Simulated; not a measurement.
# The cost of calculations on InH2Br

InH2Br has 4 atoms, and is taken here with a charge of −1 and with spin multiplicity 2. A run at the CCSD(T)/def2-TZVPD level (131 basis functions) took 38 s, on 4 threads of an Arm Neoverse V2, building on an earlier run. Every run below took under a minute.

Neighbour distances: In–Br 2.49 Å, In–H 1.70 Å. Single points, computed with an electronic-structure code. Settings: def2-TZVPD (131 functions); unrestricted; core potential. Each run used 4 threads of an Arm Neoverse V2.

| Method | Energy (hartree) | Correlation energy (hartree) | Wall time | Notes |
| --- | --- | --- | --- | --- |
| PBE-D4 | −2765.15492 | – | 1.4 s | no search from other starts; started from an earlier run |
| r²SCAN-D4 | −2765.60275 | – | 3.6 s | no search from other starts; started from an earlier run |
| PBE0-D4 | −2765.24681 | – | 2.5 s |  |
| CCSD(T) | −2763.43708 | −0.60533 | 38 s | 13 frozen orbitals; no search from other starts; started from an earlier run |

No ratio to PBE-D4 is drawn for r²SCAN-D4, PBE0-D4 or CCSD(T), because of different settings or a start from an earlier run. The highest filled level lies above zero in at least one run, where the extra charge is then held only by the finite basis.

The CCSD(T) run was launched with `dft run in.yaml --threads 4 --pin off --events-out ev --progress --plain --max-ram 3916MiB`.

Each time is the wall time of a single run on a host shared with other jobs, which makes it rough. The times of the program are those of a development build of December 2026. Unless noted, its times include a search for a lower state from other starts. The results hold for the settings shown, and need not be converged.
